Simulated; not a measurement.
# Hf32CO63: results and run times by method

The system is a supercell of composition Hf32CO63 with a charge of −2 per cell. A run at the HSE06 level (96 atoms, 1×1×1 shifted k mesh) took 1.8 min, on one NVIDIA H100 GPU and 4 threads of an AMD EPYC 7R13 (Zen 3). Every run below took under five minutes.

Cell: 96 atoms, edges of 10.192, 10.353 and 10.541 Å, angles of 90°, 99.6° and 90°, 11.42 Å³ per atom. Single points with forces, populations and analysis of states, run with an electronic-structure code. Settings: a 1×1×1 shifted k mesh; no spin polarisation; symmetry off. Each run used one NVIDIA H100 GPU and 4 threads of an AMD EPYC 7R13 (Zen 3).

| Method | Basis | Gap (eV) | Largest force (eV/Å) | Wall time | Notes |
| --- | --- | --- | --- | --- | --- |
| PBE | PAW, 420 eV | 2.80 | 0.138 | 12 s |  |
| r²SCAN | PAW, 500 eV | 3.13 | 0.154 | 22 s |  |
| HSE06 | PAW, 420 eV | 3.96 | 0.230 | 1.8 min | also fields on a grid |
| PBE0 | PAW, 420 eV | 4.71 | 0.233 | 1.9 min |  |

No ratio to PBE is drawn for r²SCAN, HSE06 or PBE0, because of different settings or a GPU on a shared host. From PBE to HSE06 the gap goes from 2.80 to 3.96 eV.

The HSE06 run was launched with `dft run in.yaml --threads 4 --pin off --max-ram 42750MiB --runs-dir r --events-out ev --progress --plain --backend cuda --devices 0, --max-vram 37GiB`.

Each time is the wall time of a single run on a host shared with other jobs, which makes it rough. Other jobs may have used the GPU too. The times of the program are those of a development build of December 2026. Gaps lie between the cell's highest filled and lowest empty level on the k mesh. Results belong to these settings; their convergence is not shown here.
